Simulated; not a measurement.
# Timings for MoH4O4ClF: LDA, CCSD(T) and more

MoH4O4ClF (SMILES [OH][Mo]([OH])([OH])([OH])([F])[Cl]) has 11 atoms, and is taken here as neutral and with spin multiplicity 1. A run at the CCSD(T)/def2-TZVPP level (309 basis functions) finished in 21 s, on one NVIDIA H100 GPU and 2 threads of an AMD EPYC 7R13 (Zen 3). Every run below took under a minute.

Neighbour distances: Mo–Cl 2.41 Å, Mo–F 1.94 Å, Mo–O 1.84 to 1.85 Å, O–H 0.96 Å. Single points, run with an electronic-structure code. Settings: core potential. Each one ran with one NVIDIA H100 GPU and 2 threads of an AMD EPYC 7R13 (Zen 3).

| Method | Basis | Energy (hartree) | Correlation energy (hartree) | HOMO–LUMO gap (eV) | Dipole (D) | Wall time | Notes |
| --- | --- | --- | --- | --- | --- | --- | --- |
| LDA | def2-TZVPP (309 functions) | −927.61778 | – | 3.03 | – | 9.5 s |  |
| revPBE-D4 | def2-TZVPP (309 functions) | −931.84281 | – | 3.05 | – | 14 s |  |
| B97M-V | def2-TZVPP (309 functions) | −931.72373 | – | 3.42 | – | 9.5 s |  |
| r²SCAN-D4 | def2-TZVPP (309 functions) | −931.80617 | – | 3.34 | 0.81 | 9.5 s | also forces |
| HSE06-D4 | def2-TZVPP (309 functions) | −931.34700 | – | 4.30 | – | 14 s |  |
| PBE0-D4 | def2-TZVPP (309 functions) | −931.37261 | – | 5.08 | – | 12 s |  |
| r²SCAN0-D4 | def2-TZVPP (309 functions) | −931.64532 | – | 5.29 | – | 9.6 s |  |
| B2PLYP | def2-TZVPP (309 functions) | −931.49367 | – | – | – | 8.0 s | 10 frozen orbitals |
| MP2 | def2-QZVPP (556 functions) | −930.77658 | −2.21777 | – | – | 12 s | 10 frozen orbitals |
| RPA@PBE | def2-TZVPP (309 functions) | −931.38675 | −3.00071 | – | – | 16 s | 10 frozen orbitals |
| CCSD(T) | def2-TZVPP (309 functions) | −930.62008 | −2.09892 | – | – | 21 s | 10 frozen orbitals |

No ratio to LDA/def2-TZVPP is drawn for the higher levels, because of different settings or a GPU on a shared host. A busy host probably lengthened these runs.

The CCSD(T)/def2-TZVPP run was launched with `dft run in.yaml --threads 2 --pin off --events-out ev --progress --plain --max-ram 32768MiB --backend cuda --devices 0, --max-vram 18GiB`.

Times are wall-clock times, each measured once on a host shared with other jobs, which makes it rough. Other jobs may have used the GPU too. The times of the program are those of a development build of December 2026. Unless noted, its times include a search for a lower state from other starts. Results belong to these settings; their convergence is not shown here.
